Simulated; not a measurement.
How long does CCSD(T) take for CH4Se?

CH4Se has 6 atoms, and is taken here as neutral and with spin multiplicity 1. A run at the CCSD(T)/def2-TZVPP level (135 basis functions) needed 15 s, on 2 threads of an Intel Xeon Platinum 8259CL (Cascade Lake). Every run below took under a minute.

Neighbour distances: C–Se 1.81 Å, Se–H 1.48 to 1.54 Å, C–H 1.08 to 1.09 Å. Single points, run with an electronic-structure code. Settings: def2-TZVPP (135 functions). Each one ran with 2 threads of an Intel Xeon Platinum 8259CL (Cascade Lake).

Method     Energy (hartree)  Correlation energy (hartree)  HOMO–LUMO gap (eV)  Wall time  Notes
PBE-D4     −2441.55080       –                             –                   1.4 s
r²SCAN-D4  −2441.92732       –                             –                   2.7 s
B3LYP-D4   −2442.01036       –                             –                   2.0 s
PBE0-D4    −2441.63025       –                             5.39                1.9 s
ωB97M-V    −2441.79139       –                             –                   4.8 s
CCSD(T)    −2440.43840       −0.51516                      –                   15 s       10 frozen orbitals

On like hardware and at like settings, r²SCAN-D4 took about 2.0 times as long as PBE-D4, ωB97M-V about 3.6 times and CCSD(T) about 11 times.

The CCSD(T) run was launched with:
    dft run in.yaml --threads 2 --pin off --events-out ev --progress --plain --max-ram 4352MiB

Times are wall-clock times, each measured once on a host shared with other jobs, which makes it rough. The times of the program are those of a development build of December 2026. Unless noted, its times include a search for a lower state from other starts. Results belong to these settings; their convergence is not shown here.
